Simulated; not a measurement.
# CH3AlOSi at 3 levels of theory: results, times and hardware

CH3AlOSi (SMILES O=[Si]=[CH][AlH2]) has 7 atoms, and is taken here as neutral and with spin multiplicity 1. A geometry optimisation at the PBE0-D4/def2-TZVP level (154 basis functions) finished in 64 s, on 2 threads of an Arm Neoverse V1.

Neighbour distances include: Si–O 1.50 Å, Si–C 1.77 Å, Al–C 1.95 Å, Al–H 1.56 Å. Single points, computed with an electronic-structure code. Each one ran with 2 threads of an Arm Neoverse V1.
- r²SCAN-D4 (def2-SVP, 79 functions; no search from other starts): 1.2 s; energy −646.62152 hartree
- HF (STO-3G, 31 functions): 0.12 s; energy −637.42400 hartree

No ratio is drawn from the two times, since the runs differ in settings.

Neighbour distances at the start include: Si–O 1.50 Å, Si–C 1.77 Å, Al–C 1.95 Å, Al–H 1.56 Å. Geometry optimisation, run with an electronic-structure code. Settings: def2-TZVP (154 functions). PBE0-D4 took 64 s on 2 threads of an Arm Neoverse V1. Result: energy −646.72450 hartree, dipole 5.45 D.

The PBE0-D4/def2-TZVP run was launched with `dft run in.yaml --threads 2 --pin off --events-out ev --progress --plain --max-ram 4352MiB`.

Times are wall-clock times, each measured once on a shared host, where other jobs can slow it. The program was a development build of December 2026, and later builds may differ in speed. Unless noted, its times include a search for a lower state from other starts. Results belong to these settings; their convergence is not shown here.
